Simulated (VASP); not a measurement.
How long does r²SCAN take for PrCoO3?

The system is a crystal of composition PrCoO3. A run at the r²SCAN+U level (5 atoms, 5×5×5 k mesh) needed 13 min in VASP, with 1 MPI rank on an Intel Xeon 6975P-C (Granite Rapids).

Cell: 5 atoms, space group Pm-3m, edges of 3.780 Å, angles of 90°, 10.80 Å³ per atom. Single points, computed with VASP 6.6.1. Settings: a 5×5×5 k mesh.

Method    Basis                    Gap (eV)  Pressure (GPa)  Net moment (μB)  Wall time  Hardware                                          Notes
LDA+U     PAW (Co, O, Pr), 600 eV  none      −17.7           –                29 s       1 MPI rank, AMD EPYC (Zen 5)                      U = 8 eV on Pr, 8 eV on Co; no spin polarisation
PBE+U     PAW (Co, O, Pr), 600 eV  none      −2.4            –                2.4 min    1 MPI rank, Intel Xeon Platinum 8375C (Ice Lake)  U = 8 eV on Pr, 8 eV on Co; no spin polarisation; also fields on a grid
r²SCAN+U  PAW (Co, O, Pr), 800 eV  none      −5.0            2.00             13 min     1 MPI rank, Intel Xeon 6975P-C (Granite Rapids)   U = 1 eV on Pr, 1 eV on Co; spin-polarised; also populations and fields on a grid

No ratio to PBE+U is drawn for r²SCAN+U, since the runs differ in hardware and settings. The time of r²SCAN+U includes a first step with PBE, which took 73 s.

Each step of the r²SCAN+U run was launched with:
    mpirun -np 1 vasp_std > vasp.out

Each time is the wall time of a single run on a host shared with other jobs, which makes it rough. Some runs may not have reached the lowest state. The results hold for the settings shown, and need not be converged.
